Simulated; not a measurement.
# C3H9NbO3S at 3 levels of theory: results, times and hardware

C3H9NbO3S has 17 atoms, and is taken here with a charge of +1 and with spin multiplicity 2. A run at the PBE0-D4/def2-TZVP level (317 basis functions) finished in 31 s, on one NVIDIA H100 GPU and 2 threads of an AMD EPYC 7R13 (Zen 3). Every run below took under a minute.

Neighbour distances: Nb–S 2.18 Å, Nb–O 1.89 Å, C–O 1.40 Å, C–H 1.11 Å. Single points, run with an electronic-structure code. Settings: def2-TZVP (317 functions); unrestricted; no search from other starts; core potential. Hardware for each run: one NVIDIA H100 GPU and 2 threads of an AMD EPYC 7R13 (Zen 3).

| Method | Energy (hartree) | Wall time | Notes |
| --- | --- | --- | --- |
| BLYP-D4 | −800.53611 | 17 s | started from an earlier run |
| PBE-D4 | −800.08531 | 17 s | started from an earlier run |
| PBE0-D4 | −800.06588 | 31 s |  |

No ratio to PBE-D4 is drawn for PBE0-D4, since the runs differ in settings.

The PBE0-D4 run was launched with `dft run in.yaml --threads 2 --pin off --events-out ev --progress --plain --max-ram 32768MiB --backend cuda --devices 0, --max-vram 18GiB`.

Each time is the wall time of a single run on a host shared with other jobs, which makes it rough. Other jobs may have used the GPU too. The times of the program are those of a development build of December 2026. The results hold for the settings shown, and need not be converged.
